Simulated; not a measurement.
# C8H20GeO3 at 6 levels of theory: results, times and hardware

C8H20GeO3 has 32 atoms, and is taken here as neutral and with spin multiplicity 1. A run at the MP2/def2-SVP level (286 basis functions) took 17 s, on 4 threads of an Arm Neoverse V2, building on an earlier run. Every run below took under a minute.

Neighbour distances include: Ge–O 1.79 to 1.81 Å, Ge–C 1.95 Å, C–O 1.42 to 1.43 Å, C–C 1.52 to 1.53 Å. Single points, computed with an electronic-structure code. Settings: no search from other starts. Each run used 4 threads of an Arm Neoverse V2.
- PBE-D4 (def2-SVP, 286 functions; started from an earlier run): 7.5 s; energy −2617.99359 hartree, HOMO–LUMO gap 5.94 eV
- r²SCAN-D4 (def2-TZVP, 509 functions; started from an earlier run; also forces): 34 s; energy −2619.53989 hartree, HOMO–LUMO gap 6.49 eV, dipole 1.25 D
- HF (6-31G, 166 functions): 3.8 s; energy −2614.05389 hartree, HOMO–LUMO gap 15.74 eV
- B3LYP-D4 (6-31G, 166 functions): 7.5 s; energy −2619.24492 hartree, HOMO–LUMO gap 7.67 eV
- PBE0-D4 (def2-SVP, 286 functions; started from an earlier run): 16 s; energy −2618.10849 hartree, HOMO–LUMO gap 8.53 eV
- MP2 (def2-SVP, 286 functions; 20 frozen orbitals; started from an earlier run): 17 s; energy −2615.87704 hartree, correlation energy −1.93610 hartree

With matching settings and hardware, B3LYP-D4/6-31G took about 2.0 times as long as HF/6-31G. No ratio to HF/6-31G is drawn for PBE0-D4/def2-SVP or MP2/def2-SVP, since the runs differ in settings.

The MP2/def2-SVP run was launched with `dft run in.yaml --threads 4 --pin off --events-out ev --progress --plain --max-ram 6963MiB`.

Each time is the wall time of a single run on a host shared with other jobs, which makes it rough. The program was a development build of December 2026, and later builds may differ in speed. Results belong to these settings; their convergence is not shown here.
